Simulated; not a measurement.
# Timings for GeNO: r²SCAN, CCSD(T) and more

GeNO (SMILES [N]1=[Ge-][O]1) has 3 atoms, and is taken here with a charge of −1 and with spin multiplicity 1. A run at the CCSD(T)/def2-TZVPPD level (131 basis functions) needed 43 s, on 1 thread of an Arm Neoverse N1. Every run below took under a minute.

Neighbour distances: Ge–O 1.82 Å, Ge–N 1.72 Å, N–O 1.56 Å. Single points, run with an electronic-structure code. Hardware for each run: 1 thread of an Arm Neoverse N1.
- r²SCAN-D4 (def2-SVPD, 81 functions; no search from other starts): 2.7 s; energy −2206.48015 hartree
- HF (STO-3G, 28 functions): 0.26 s; energy −2179.07156 hartree

No ratio is drawn from the two times, since the runs differ in settings.

Another geometry was used too. Neighbour distances: Ge–O 1.97 Å, Ge–N 1.77 Å, N–O 1.48 Å. Single point, run with an electronic-structure code. Settings: def2-TZVPPD (131 functions). CCSD(T) (11 frozen orbitals) took 43 s on 1 thread of an Arm Neoverse N1. Result: energy −2205.34623 hartree, correlation energy −0.74846 hartree.

The CCSD(T)/def2-TZVPPD run was launched with `dft run input.yaml --threads 1 --pin off --max-ram 2610MiB --events-out events.jsonl --progress --plain --runs-dir runs`.

Each time is the wall time of a single run on a shared host, where other jobs can slow it. The times of the program are those of a development build of December 2026. Unless noted, its times include a search for a lower state from other starts. Results belong to these settings; their convergence is not shown here.
